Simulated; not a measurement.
# Timings for Ti3AlC2: PBE and r²SCAN

The system is a crystal of composition Ti3AlC2. A run at the r²SCAN level (6 atoms, 6×6×10 k mesh) took 68 s, on 1 thread of an Arm Neoverse N1.

Starting cell: 6 atoms, space group C2/m, edges of 5.580, 5.580 and 2.943 Å, angles of 92.7°, 92.7° and 120.4°, 13.11 Å³ per atom. Relaxation of cell and atoms, run with an electronic-structure code. Settings: plane waves to 420 eV with PAW; a 6×6×10 k mesh; no spin polarisation. PBE took 2.5 min on 1 thread of an Arm Neoverse N1. Result: relaxed volume 13.12 Å³/atom, no gap.

Another cell: 6 atoms, space group C2/m, edges of 5.587, 5.587 and 2.937 Å, angles of 92.7°, 92.7° and 120.4°, 13.12 Å³ per atom. Single point with forces and stress, computed with an electronic-structure code. Settings: plane waves to 500 eV with PAW; a 6×6×10 k mesh; no spin polarisation. r²SCAN took 68 s on 1 thread of an Arm Neoverse N1. Result: no gap, pressure −1.5 GPa.

The r²SCAN run was launched with `dft run input.yaml --threads 1 --pin off --max-ram 2560MiB --backend cpu --events-out ev --progress --plain --runs-dir out`.

Times are wall-clock times, each measured once on a shared host, where other jobs can slow it. The times of the program are those of a development build of December 2026. Results belong to these settings; their convergence is not shown here.
